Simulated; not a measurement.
# How long does CCSD(T) take for C4H3N3O?

C4H3N3O (SMILES N#Cc1cnoc1N) has 11 atoms, and is taken here as neutral and with spin multiplicity 1. A run at the CCSD(T)/def2-SVP level (127 basis functions) took 17 s, on 2 threads of an Intel Xeon Platinum 8559C (Emerald Rapids). Every run below took under a minute.

Neighbour distances include: N–O 1.42 Å, C–O 1.33 Å, C–N 1.17 to 1.34 Å, C–C 1.40 to 1.43 Å. Single points, run with an electronic-structure code. Each run used 2 threads of an Intel Xeon Platinum 8559C (Emerald Rapids).
- MP2 (def2-TZVPP, 290 functions; 8 frozen orbitals): 9.3 s; energy −392.94467 hartree, correlation energy −1.43033 hartree
- CCSD(T) (def2-SVP, 127 functions; 8 frozen orbitals): 17 s; energy −392.29793 hartree, correlation energy −1.24088 hartree

No cost ratio is given, since the runs differ in settings.

Another geometry was used too. Neighbour distances include: N–O 1.37 Å, C–O 1.34 Å, C–N 1.15 to 1.35 Å, C–C 1.39 to 1.42 Å. Single point, run with an electronic-structure code. Settings: def2-SVP (127 functions); no search from other starts. r²SCAN-D4 took 1.4 s on 2 threads of an Intel Xeon Platinum 8559C (Emerald Rapids). Result: energy −393.14072 hartree.

The CCSD(T)/def2-SVP run was launched with `dft run input.yaml --threads 2 --pin off --max-ram 4350MiB --events-out events.jsonl --progress --plain --runs-dir runs`.

Each time is the wall time of a single run on a shared host, where other jobs can slow it. The times of the program are those of a development build of December 2026. Unless noted, its times include a search for a lower state from other starts. Results belong to these settings; their convergence is not shown here.
